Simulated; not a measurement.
Timings for AlSiH3F: PBE, CCSD(T) and more

AlSiH3F (SMILES F[SiH][AlH2]) has 6 atoms, and is taken here as neutral and with spin multiplicity 2. A run at the CCSD(T)/def2-TZVPP level (157 basis functions) finished in 84 s, on 2 threads of an Intel Xeon at 2.5 GHz.

Neighbour distances: Al–Si 2.36 Å, Si–F 1.60 Å, Si–H 1.49 Å, Al–H 1.58 Å. Single points, computed with an electronic-structure code. Settings: def2-TZVPP (157 functions); unrestricted. Hardware for each run: 2 threads of an Intel Xeon at 2.5 GHz.

Method     Energy (hartree)  Correlation energy (hartree)  Wall time  Notes
PBE-D4     −633.24222        –                             4.6 s
r²SCAN-D4  −633.53042        –                             8.5 s
B3LYP-D4   −633.67942        –                             7.0 s
PBE0-D4    −633.29321        –                             7.0 s
ωB97M-V    −633.55067        –                             19 s
CCSD(T)    −632.58626        −0.47836                      84 s       11 frozen orbitals

No ratio to PBE-D4 is drawn for the higher levels, because of different settings or searches for a lower state.

Neighbour distances at the start: Al–Si 2.39 Å, Si–F 1.64 Å, Si–H 1.48 Å, Al–H 1.56 to 1.58 Å. Geometry optimisations, computed with an electronic-structure code. Settings: unrestricted.

Method   Basis                      Energy (hartree)  Dipole (D)  Wall time  Hardware
r²SCAN   def2-SVP (65 functions)    −633.20787        1.05        28 s       2 threads, AMD EPYC 9R14 (Zen 4)
PBE0-D4  def2-TZVP (123 functions)  −633.29254        0.89        91 s       2 threads, Intel Xeon at 2.5 GHz

No cost ratio is given, since the runs differ in hardware and settings.

The CCSD(T)/def2-TZVPP run was launched with:
    dft run in.yaml --threads 2 --pin off --events-out ev --progress --plain --max-ram 4352MiB

Times are wall-clock times, each measured once on a host shared with other jobs, which makes it rough. The program was a development build of December 2026, and later builds may differ in speed. Unless noted, its times include a search for a lower state from other starts. Results belong to these settings; their convergence is not shown here.
